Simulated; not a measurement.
# The cost of calculations on C7H4OS

C7H4OS (SMILES C#Cc1cc(=O)ccs1) has 13 atoms, and is taken here as neutral and with spin multiplicity 1. A run at the CCSD(T)/def2-SVP level (150 basis functions) took 37 s, on 4 threads of an Arm Neoverse V2. Every run below took under a minute.

Neighbour distances: C–S 1.74 to 1.76 Å, C–O 1.23 Å, C–C 1.21 to 1.47 Å, C–H 1.07 to 1.09 Å. Single points, computed with an electronic-structure code. Hardware for each run: 4 threads of an Arm Neoverse V2.
- MP2 (def2-TZVPP, 346 functions; 13 frozen orbitals): 11 s; energy −741.31306 hartree, correlation energy −1.47133 hartree
- CCSD(T) (def2-SVP, 150 functions; 13 frozen orbitals): 37 s; energy −740.60759 hartree, correlation energy −1.29593 hartree

No ratio is drawn from the two times, since the runs differ in settings.

Another geometry was used too. Neighbour distances: C–S 1.73 to 1.75 Å, C–O 1.22 Å, C–C 1.20 to 1.46 Å, C–H 1.05 to 1.08 Å. Single point, computed with an electronic-structure code. Settings: def2-SVP (150 functions); no search from other starts. r²SCAN-D4 took 1.9 s on 4 threads of an Arm Neoverse V2. Result: energy −741.87539 hartree.

The CCSD(T)/def2-SVP run was launched with `dft run input.yaml --threads 4 --pin off --max-ram 7830MiB --events-out events.jsonl --progress --plain --runs-dir runs`.

Times are wall-clock times, each measured once on a shared host, where other jobs can slow it. The times of the program are those of a development build of December 2026. Unless noted, its times include a search for a lower state from other starts. The results hold for the settings shown, and need not be converged.
